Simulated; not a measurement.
How long does CCSD(T) take for C5H6F2S?

C5H6F2S (SMILES FC(F)C1C=CSC1) has 14 atoms, and is taken here as neutral and with spin multiplicity 1. A run at the CCSD(T)/def2-SVP level (146 basis functions) finished in 39 s, on 4 threads of an Arm Neoverse V2. Every run below took under a minute.

Neighbour distances: C–S 1.76 to 1.85 Å, C–F 1.36 Å, C–C 1.34 to 1.53 Å, C–H 1.09 to 1.11 Å. Single points, computed with an electronic-structure code. Each run used 4 threads of an Arm Neoverse V2.

Method   Basis                       Energy (hartree)  Correlation energy (hartree)  Wall time  Notes
MP2      def2-TZVPP (343 functions)  −790.87701        −1.48370                      12 s       12 frozen orbitals
CCSD(T)  def2-SVP (146 functions)    −790.05351        −1.26350                      39 s       12 frozen orbitals

No ratio is drawn from the two times, since the runs differ in settings.

Another geometry was used too. Neighbour distances: C–S 1.74 to 1.83 Å, C–F 1.35 to 1.36 Å, C–C 1.33 to 1.53 Å, C–H 1.07 to 1.10 Å. Single point, computed with an electronic-structure code. Settings: def2-SVP (146 functions); no search from other starts. r²SCAN-D4 took 2.4 s on 4 threads of an Arm Neoverse V2. Result: energy −791.35732 hartree.

The CCSD(T)/def2-SVP run was launched with:
    dft run input.yaml --threads 4 --pin off --max-ram 7830MiB --events-out events.jsonl --progress --plain --runs-dir runs

Times are wall-clock times, each measured once on a shared host, where other jobs can slow it. The times of the program are those of a development build of December 2026. Unless noted, its times include a search for a lower state from other starts. Results belong to these settings; their convergence is not shown here.
